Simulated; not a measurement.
# CHPSi: results and run times by method

CHPSi has 4 atoms, and is taken here with a charge of +1 and with spin multiplicity 2. A run at the CCSDT(Q)/cc-pVDZ level (55 basis functions) needed 4.5 min, on 1 thread of an Intel Xeon at 2.5 GHz.

Neighbour distances: Si–P 2.22 Å, C–P 1.69 Å, Si–C 1.81 Å, C–H 1.08 Å. Single points, run with an electronic-structure code. Settings: cc-pVDZ (55 functions). Each run used 1 thread of an Intel Xeon at 2.5 GHz.

| Method | Energy (hartree) | Correlation energy (hartree) | Wall time | Notes |
| --- | --- | --- | --- | --- |
| PBE | −668.81217 | – | 15 s | unrestricted |
| revPBE | −669.03746 | – | 14 s | unrestricted |
| r²SCAN | −669.08451 | – | 27 s | unrestricted; also forces |
| HF | −667.77099 | – | 18 s | unrestricted |
| B3LYP | −669.19829 | – | 13 s | unrestricted |
| HSE06 | −668.85128 | – | 14 s | unrestricted |
| PBE0 | −668.86619 | – | 15 s | unrestricted; also forces |
| B2PLYP | −668.87076 | – | 22 s | 11 frozen orbitals; unrestricted |
| RPA@PBE | −668.24529 | −0.50136 | 15 s | 11 frozen orbitals; unrestricted |
| MRCISD+Q(9,9) | −668.10456 | – | 75 s | frozen core; restricted open-shell |
| CCSD(T) | −668.10637 | −0.34410 | 83 s | 11 frozen orbitals; restricted open-shell; also forces |
| CCSDT(Q) | −668.10902 | −0.33803 | 4.5 min | 11 frozen orbitals; unrestricted |

No ratio to PBE is drawn for the higher levels, because of different settings or searches for a lower state. A busy host probably lengthened these runs.

The CCSDT(Q) run was launched with `dft run in.yaml --threads 1 --pin off --events-out ev --progress --plain --max-ram 2393MiB`.

Each time is the wall time of a single run on a shared host, where other jobs can slow it. The program was a development build of December 2026, and later builds may differ in speed. Unless noted, its times include a search for a lower state from other starts. The results hold for the settings shown, and need not be converged.
